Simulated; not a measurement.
# C4H7ClSi at 8 levels of theory: results, times and hardware

C4H7ClSi (SMILES C#C[Si](C)(C)Cl) has 13 atoms, and is taken here as neutral and with spin multiplicity 1. A run at the CCSD(T)/def2-TZVPP level (306 basis functions) needed 4.5 s, on one NVIDIA H100 GPU and 2 threads of an AMD EPYC 7R13 (Zen 3).

Neighbour distances: Si–Cl 2.07 Å, Si–C 1.83 to 1.86 Å, C–C 1.21 Å, C–H 1.07 to 1.09 Å. Single points, run with an electronic-structure code. Each run used one NVIDIA H100 GPU and 2 threads of an AMD EPYC 7R13 (Zen 3).

| Method | Basis | Energy (hartree) | Correlation energy (hartree) | HOMO–LUMO gap (eV) | Dipole (D) | Wall time | Notes |
| --- | --- | --- | --- | --- | --- | --- | --- |
| PBE-D4 | def2-TZVPP (306 functions) | −905.89497 | – | 5.81 | 1.95 | 2.6 s | also forces |
| r²SCAN-D4 | def2-TZVPP (306 functions) | −906.29272 | – | 6.32 | 2.03 | 2.3 s | also forces |
| PBE0-D4 | def2-TZVPP (306 functions) | −905.98162 | – | 8.00 | – | 2.3 s |  |
| ωB97M-V | def2-TZVPP (306 functions) | −906.32519 | – | 12.28 | 2.00 | 3.9 s | also forces |
| ωB97X-V | def2-TZVPP (306 functions) | −906.28362 | – | 12.58 | – | 2.8 s |  |
| B2PLYP | def2-TZVPP (306 functions) | −906.05022 | – | – | – | 2.6 s | 14 frozen orbitals |
| MP2 | def2-QZVPP (578 functions) | −905.15994 | −1.03133 | – | – | 3.7 s | 14 frozen orbitals |
| CCSD(T) | def2-TZVPP (306 functions) | −905.16248 | −1.06234 | – | – | 4.5 s | 14 frozen orbitals |

No ratio to PBE-D4/def2-TZVPP is drawn for the higher levels, because of different settings or a GPU on a shared host.

The CCSD(T)/def2-TZVPP run was launched with `dft run in.yaml --threads 2 --pin off --events-out ev --progress --plain --max-ram 22528MiB --backend cuda --devices 0, --max-vram 18GiB`.

Each time is the wall time of a single run on a shared host, where other jobs can slow it. Other jobs may have used the GPU too. The times of the program are those of a development build of December 2026. Unless noted, its times include a search for a lower state from other starts. Results belong to these settings; their convergence is not shown here.
